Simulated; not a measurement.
The cost of calculations on C10H22N2Sn

C10H22N2Sn has 35 atoms, and is taken here as neutral and with spin multiplicity 3, which need not be its ground state. A run at the PBE0-D4/def2-SVP level (304 basis functions) needed 27 s, on 4 threads of an Arm Neoverse V2. Every run below took under a minute.

Neighbour distances include: Sn–N 2.06 Å, Sn–C 2.14 to 2.16 Å, C–N 1.46 Å, C–C 1.34 to 1.53 Å. Single points, run with an electronic-structure code. Settings: def2-SVP (304 functions); unrestricted; no search from other starts; core potential. Each one ran with 4 threads of an Arm Neoverse V2.

Method     Energy (hartree)  Wall time  Notes
PBE-D4     −716.87626        18 s       started from an earlier run
r²SCAN-D4  −717.31038        33 s       started from an earlier run
PBE0-D4    −716.95689        27 s

No ratio to PBE-D4 is drawn for r²SCAN-D4 or PBE0-D4, because of different settings or a start from an earlier run.

The PBE0-D4 run was launched with:
    dft run in.yaml --threads 4 --pin off --events-out ev --progress --plain --max-ram 6963MiB

Each time is the wall time of a single run on a host shared with other jobs, which makes it rough. The program was a development build of December 2026, and later builds may differ in speed. The results hold for the settings shown, and need not be converged.
